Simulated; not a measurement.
# C2H4NSi: results and run times by method

C2H4NSi has 8 atoms, and is taken here with a charge of −1 and with spin multiplicity 1. A run at the CCSD(T)/def2-TZVPPD level (227 basis functions) took 29 s, on 2 threads of an AMD EPYC 9B45 (Zen 5).

Neighbour distances include: Si–N 1.86 Å, C–N 1.32 Å, C–C 1.21 Å, Si–H 1.54 Å. Single points, computed with an electronic-structure code. Settings: def2-TZVPPD (227 functions). Each one ran with 2 threads of an AMD EPYC 9B45 (Zen 5).

| Method | Energy (hartree) | Correlation energy (hartree) | HOMO–LUMO gap (eV) | Wall time | Notes |
| --- | --- | --- | --- | --- | --- |
| PBE-D4 | −422.55926 | – | – | 1.1 s |  |
| r²SCAN-D4 | −422.76246 | – | – | 1.8 s |  |
| B3LYP-D4 | −422.90981 | – | – | 1.5 s |  |
| PBE0-D4 | −422.58922 | – | 4.17 | 1.4 s |  |
| ωB97M-V | −422.79461 | – | – | 4.0 s |  |
| CCSD(T) | −422.14254 | −0.71266 | – | 29 s | 8 frozen orbitals |

At the same numerical settings on the same kind of machine, r²SCAN-D4 took about 1.7 times as long as PBE-D4, ωB97M-V about 3.8 times and CCSD(T) about 28 times.

The CCSD(T) run was launched with `dft run in.yaml --threads 2 --pin off --events-out ev --progress --plain --max-ram 4352MiB`.

Each time is the wall time of a single run on a shared host, where other jobs can slow it. The times of the program are those of a development build of December 2026. Unless noted, its times include a search for a lower state from other starts. The results hold for the settings shown, and need not be converged.
